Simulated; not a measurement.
# CH2CuFO2 at 4 levels of theory: results, times and hardware

CH2CuFO2 has 7 atoms, and is taken here as neutral and with spin multiplicity 1. A run at the CCSD(T)/def2-SVP level (97 basis functions) took 30 s, on 1 thread of an Arm Neoverse V1. Every run below took under a minute.

Neighbour distances include: Cu–F 1.85 Å, Cu–O 2.22 Å, Cu–C 1.79 Å, C–O 1.13 Å. Single points, run with an electronic-structure code. Each one ran with 1 thread of an Arm Neoverse V1.
- PBE0 (def2-TZVPD, 223 functions; also forces): 17 s; energy −1929.76549 hartree, HOMO–LUMO gap 5.59 eV, dipole 3.60 D
- MP2 (def2-TZVPP, 216 functions; 9 frozen orbitals): 9.6 s; energy −1929.08632 hartree, correlation energy −1.79205 hartree
- CCSD(T) (def2-SVP, 97 functions; 9 frozen orbitals): 30 s; energy −1927.81746 hartree, correlation energy −1.11803 hartree

No ratio to PBE0/def2-TZVPD is drawn for MP2/def2-TZVPP or CCSD(T)/def2-SVP, since the runs differ in settings.

Another geometry was used too. Neighbour distances include: Cu–F 1.75 Å, Cu–O 2.13 Å, Cu–C 1.75 Å, C–O 1.14 Å. Single point, run with an electronic-structure code. Settings: def2-SVP (97 functions); no search from other starts. r²SCAN-D4 took 3.9 s on 1 thread of an Arm Neoverse V1. Result: energy −1929.56513 hartree.

The CCSD(T)/def2-SVP run was launched with `dft run input.yaml --threads 1 --pin off --max-ram 2610MiB --events-out events.jsonl --progress --plain --runs-dir runs`.

Times are wall-clock times, each measured once on a host shared with other jobs, which makes it rough. The times of the program are those of a development build of December 2026. Unless noted, its times include a search for a lower state from other starts. Results belong to these settings; their convergence is not shown here.
